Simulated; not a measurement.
# What HF and r²SCAN cost for BSiHOCl2

BSiHOCl2 has 6 atoms, and is taken here as neutral and with spin multiplicity 1. A run at the r²SCAN-D4/def2-SVP level (87 basis functions) took 1.3 s, on 1 thread of an Intel Xeon 6975P-C (Granite Rapids). Every run below took under ten seconds.

Neighbour distances: Si–Cl 2.06 to 2.07 Å, B–O 1.19 Å, B–H 1.14 Å. No bond of normal length joins BHO and SiCl2, which come within 2.49 Å. Single points, run with an electronic-structure code. Each one ran with 1 thread of an Intel Xeon 6975P-C (Granite Rapids).

| Method | Basis | Energy (hartree) | HOMO–LUMO gap (eV) | Wall time | Notes |
| --- | --- | --- | --- | --- | --- |
| r²SCAN-D4 | def2-SVP (87 functions) | −1310.07338 | 3.73 | 1.3 s | no search from other starts |
| HF | STO-3G (38 functions) | −1293.68911 | – | 0.18 s |  |

No ratio is drawn from the two times, since the runs differ in settings.

The r²SCAN-D4/def2-SVP run was launched with `dft run input.yaml --threads 1 --pin off --max-ram 2610MiB --events-out events.jsonl --progress --plain --runs-dir runs`.

Times are wall-clock times, each measured once on a host shared with other jobs, which makes it rough. The program was a development build of December 2026, and later builds may differ in speed. Unless noted, its times include a search for a lower state from other starts. The results hold for the settings shown, and need not be converged.
